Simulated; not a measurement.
What PBE and r²SCAN cost for AuAg3S2

The system is a periodic cell of composition AuAg3S2. A run at the r²SCAN level (48 atoms, 4×4×4 k mesh) took 6.0 min, on 4 threads of an Intel Xeon at 2.7 GHz.

Cell: 48 atoms, space group P4_132, edges of 9.720 Å, angles of 90°, 19.13 Å³ per atom. Single points with forces, stress, populations and field gradients, computed with an electronic-structure code. Settings: a 4×4×4 k mesh; no spin polarisation. Hardware for each run: 4 threads of an Intel Xeon at 2.7 GHz.

Method  Basis        Gap (eV)  Pressure (GPa)  Largest force (eV/Å)  Wall time  Notes
PBE     PAW, 420 eV  0.23      2.5             0.018                 3.2 min    also fields on a grid
r²SCAN  PAW, 500 eV  0.60      0.8             0.171                 6.0 min

No cost ratio is given, since the runs differ in settings.

The r²SCAN run was launched with:
    dft run input.yaml --threads 4 --pin off --max-ram 8192MiB --backend cpu --events-out ev --progress --plain --runs-dir out

Times are wall-clock times, each measured once on a shared host, where other jobs can slow it. The program was a development build of December 2026, and later builds may differ in speed. Gaps are read on the k mesh, which can miss the band edges. Results belong to these settings; their convergence is not shown here.
